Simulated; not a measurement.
What r²SCAN and PBE0 cost for GaHSO

GaHSO (SMILES [OH][Ga+][S-]) has 4 atoms, and is taken here as neutral and with spin multiplicity 3, which need not be its ground state. A geometry optimisation at the PBE0/def2-TZVP level (122 basis functions) finished in 2.3 min, on 1 thread of an Arm Neoverse V2. Every run below took under five minutes.

Neighbour distances: Ga–S 2.40 Å, Ga–O 1.73 Å, O–H 0.95 Å. Single points, computed with an electronic-structure code. Settings: unrestricted. Each one ran with 2 threads of an Arm Neoverse V1.

Method     Basis                    Energy (hartree)  Wall time  Notes
r²SCAN-D4  def2-SVP (69 functions)  −2398.34988       2.4 s      no search from other starts
HF         STO-3G (33 functions)    −2368.56584       2.2 s

No ratio is drawn from the two times, since the runs differ in settings.

Neighbour distances at the start: Ga–S 2.40 Å, Ga–O 1.73 Å, O–H 0.95 Å. Geometry optimisation, computed with an electronic-structure code. Settings: def2-TZVP (122 functions); unrestricted. PBE0 took 2.3 min on 1 thread of an Arm Neoverse V2. Result: energy −2398.43571 hartree, dipole 2.47 D.

The PBE0/def2-TZVP run was launched with:
    dft run in.yaml --threads 1 --pin off --events-out ev --progress --plain --max-ram 2176MiB

Times are wall-clock times, each measured once on a host shared with other jobs, which makes it rough. The program was a development build of December 2026, and later builds may differ in speed. Unless noted, its times include a search for a lower state from other starts. Results belong to these settings; their convergence is not shown here.
